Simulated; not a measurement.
# C2H3NSi at 6 levels of theory: results, times and hardware

C2H3NSi has 7 atoms, and is taken here as neutral and with spin multiplicity 1. A run at the CCSD(T)/def2-TZVPP level (177 basis functions) needed 41 s, on 2 threads of an Arm Neoverse V1. Every run below took under a minute.

Neighbour distances include: Si–N 1.80 Å, Si–C 1.78 Å, C–N 1.31 to 1.69 Å, C–C 1.51 Å. Single points, run with an electronic-structure code. Settings: def2-TZVPP (177 functions). Each run used 2 threads of an Arm Neoverse V1.

| Method | Energy (hartree) | Correlation energy (hartree) | HOMO–LUMO gap (eV) | Wall time | Notes |
| --- | --- | --- | --- | --- | --- |
| PBE-D4 | −421.84909 | – | – | 2.2 s |  |
| r²SCAN-D4 | −422.05375 | – | – | 4.1 s |  |
| B3LYP-D4 | −422.18309 | – | – | 3.0 s |  |
| PBE0-D4 | −421.87748 | – | 5.29 | 2.8 s |  |
| ωB97M-V | −422.09065 | – | – | 9.5 s |  |
| CCSD(T) | −421.43320 | −0.67274 | – | 41 s | 8 frozen orbitals |

At the same numerical settings on the same kind of machine, r²SCAN-D4 took about 1.9 times as long as PBE-D4, ωB97M-V about 4.4 times and CCSD(T) about 19 times.

The CCSD(T) run was launched with `dft run in.yaml --threads 2 --pin off --events-out ev --progress --plain --max-ram 4352MiB`.

Each time is the wall time of a single run on a host shared with other jobs, which makes it rough. The program was a development build of December 2026, and later builds may differ in speed. Unless noted, its times include a search for a lower state from other starts. Results belong to these settings; their convergence is not shown here.
